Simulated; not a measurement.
# The cost of calculations on GaP

The system is a periodic cell of composition GaP. A run at the r²SCAN level (64 atoms, 1×1×1 k mesh) took 4.9 s, on one NVIDIA GB300 GPU and 8 threads of an Arm Neoverse V2.

Cell: 64 atoms, space group P1, edges of 10.877 Å, angles of 90°, 20.11 Å³ per atom. Single points with forces, populations and analysis of states, run with an electronic-structure code. Settings: a 1×1×1 k mesh; no spin polarisation. Each run used one NVIDIA GB300 GPU and 8 threads of an Arm Neoverse V2.

| Method | Basis | Gap (eV) | Largest force (eV/Å) | Wall time |
| --- | --- | --- | --- | --- |
| PBE | PAW, 420 eV | 1.06 | 6.556 | 3.0 s |
| r²SCAN | PAW, 500 eV | 1.31 | 6.603 | 4.9 s |

No cost ratio is given, since the runs differ in settings. The forces show that the atoms are well away from equilibrium.

Times are wall-clock times, each measured once on a shared host, where other jobs can slow it. Other jobs may have used the GPU too. The program was a development build of December 2026, and later builds may differ in speed. Gaps are read on the k mesh, which can miss the band edges. The results hold for the settings shown, and need not be converged.
